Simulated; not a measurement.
# The cost of calculations on C2HF3S

C2HF3S (SMILES FC(F)=C(F)S) has 7 atoms, and is taken here as neutral and with spin multiplicity 1. A run at the r²SCAN-D4/def2-SVP level (93 basis functions) finished in 2.1 s, on 1 thread of an Intel Xeon at 2.7 GHz.

Neighbour distances: C–S 1.76 Å, C–F 1.32 to 1.33 Å, C–C 1.33 Å, S–H 1.33 Å. Single points, computed with an electronic-structure code. Each run used 1 thread of an Intel Xeon at 2.7 GHz.

| Method | Basis | Energy (hartree) | HOMO–LUMO gap (eV) | Wall time | Notes |
| --- | --- | --- | --- | --- | --- |
| r²SCAN-D4 | def2-SVP (93 functions) | −773.86614 | 5.06 | 2.1 s | no search from other starts |
| HF | STO-3G (35 functions) | −762.62631 | – | 0.43 s |  |

No cost ratio is given, since the runs differ in settings.

The r²SCAN-D4/def2-SVP run was launched with `dft run input.yaml --threads 1 --pin off --max-ram 2610MiB --events-out events.jsonl --progress --plain --runs-dir runs`.

Times are wall-clock times, each measured once on a host shared with other jobs, which makes it rough. The program was a development build of December 2026, and later builds may differ in speed. Unless noted, its times include a search for a lower state from other starts. Results belong to these settings; their convergence is not shown here.
